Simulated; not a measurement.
# ZrBr4: results and run times by method

ZrBr4 has 5 atoms, and is taken here with a charge of +1 and with spin multiplicity 2. A run at the CCSD(T)/def2-TZVPP level (248 basis functions) took 98 s, on one NVIDIA H100 GPU and 2 threads of an AMD EPYC 7R13 (Zen 3). Every run below took under ten minutes.

Neighbour distances: Zr–Br 2.47 Å. Single points, run with an electronic-structure code. Settings: unrestricted; core potential.

| Method | Basis | Energy (hartree) | Correlation energy (hartree) | Wall time | Hardware | Notes |
| --- | --- | --- | --- | --- | --- | --- |
| PBE-D4 | def2-TZVPP (248 functions) | −10342.11285 | – | 1.8 min | 2 threads, AMD EPYC 7R13 (Zen 3) |  |
| r²SCAN-D4 | def2-TZVPP (248 functions) | −10343.59935 | – | 3.8 min | 2 threads, AMD EPYC 7R13 (Zen 3) |  |
| B3LYP-D4 | def2-TZVPP (248 functions) | −10343.75921 | – | 4.5 min | 2 threads, AMD EPYC 7R13 (Zen 3) |  |
| PBE0-D4 | def2-TZVPP (248 functions) | −10342.42087 | – | 4.4 min | 2 threads, AMD EPYC 7R13 (Zen 3) |  |
| B2PLYP | def2-TZVPP (248 functions) | −10341.99986 | – | 8.0 min | 2 threads, AMD EPYC 7R13 (Zen 3) | 36 frozen orbitals |
| MP2 | def2-QZVPP (437 functions) | −10339.08208 | −2.73217 | 2.3 min | 1 × NVIDIA H100 + 2 threads, AMD EPYC 7R13 (Zen 3) | 36 frozen orbitals |
| CCSD(T) | def2-TZVPP (248 functions) | −10337.63814 | −1.49028 | 98 s | 1 × NVIDIA H100 + 2 threads, AMD EPYC 7R13 (Zen 3) | 36 frozen orbitals |

No ratio to PBE-D4/def2-TZVPP is drawn for the higher levels, because of different hardware or settings or searches for a lower state.

The CCSD(T)/def2-TZVPP run was launched with `dft run in.yaml --threads 2 --pin off --events-out ev --progress --plain --max-ram 22528MiB --backend cuda --devices 0, --max-vram 18GiB`.

Each time is the wall time of a single run on a host shared with other jobs, which makes it rough. Other jobs may have used the GPU too. The program was a development build of December 2026, and later builds may differ in speed. Unless noted, its times include a search for a lower state from other starts. The results hold for the settings shown, and need not be converged.
